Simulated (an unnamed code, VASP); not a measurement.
# Timings for Au2SiO3: PBEsol and r²SCAN

The system is a crystal of composition Au2SiO3. A relaxation of cell and atoms at the r²SCAN+rVV10 level (6 atoms, 12×12×2 k mesh) took 2.4 min in the unnamed code, on 2 threads of an Arm Neoverse V2.

Starting cell: 6 atoms, space group P3m1, edges of 2.923, 2.923 and 11.101 Å, angles of 90°, 90° and 120°, 13.69 Å³ per atom. Relaxation of cell and atoms, run with the unnamed code. Settings: plane waves to 500 eV with PAW; a 12×12×2 k mesh; no spin polarisation. r²SCAN+rVV10 took 2.4 min on 2 threads of an Arm Neoverse V2. Result: relaxed volume 13.55 Å³/atom, no gap.

The cell is the same as at the start above. Single point with forces, stress and fields on a grid, run with VASP 6.6.1. Settings: plane waves to 600 eV with PAW (Au, O, Si); a 9×9×4 k mesh; no spin polarisation; PBEsol. Result: no gap, pressure 0.2 GPa, largest force 0.294 eV/Å.

The r²SCAN+rVV10 run was launched with `dft run input.yaml --threads 2 --pin off --max-ram 2211MiB --backend cpu --events-out ev --progress --plain --runs-dir out`.

Times are wall-clock times, each measured once on a shared host, where other jobs can slow it. The times of the unnamed code are those of a development build of December 2026. Results belong to these settings; their convergence is not shown here.
